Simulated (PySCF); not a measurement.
# How long does PBE0 take for C6H10Cl2?

C6H10Cl2 (SMILES CC=C(C)CC(Cl)Cl) has 18 atoms, and is taken here as neutral and with spin multiplicity 1. An NMR calculation at the PBE0/pcSseg-1 level (200 basis functions) needed 46 s in PySCF, on 1 thread of an Intel Xeon Platinum 8259CL (Cascade Lake). Every run below took under five minutes.

Neighbour distances: C–Cl 1.78 to 1.79 Å, C–C 1.33 to 1.52 Å, C–H 1.08 to 1.09 Å. NMR calculations with field gradients, run with PySCF 2.14.0 (with in-house routines). Settings: pcSseg-1 (200 functions); density fitting. Each run used 1 thread of an Intel Xeon Platinum 8259CL (Cascade Lake).
- BLYP (also a triplet excitation): 74 s; mean C shielding 100.0 ppm, mean H shielding 28.92 ppm, HOMO–LUMO gap 4.86 eV
- PBE0: 46 s; mean C shielding 111.1 ppm, mean H shielding 28.87 ppm, HOMO–LUMO gap 7.01 eV

No cost ratio is given, since the runs differ in settings.

Each time is the wall time of a single run on a host shared with other jobs, which makes it rough. The results hold for the settings shown, and need not be converged.
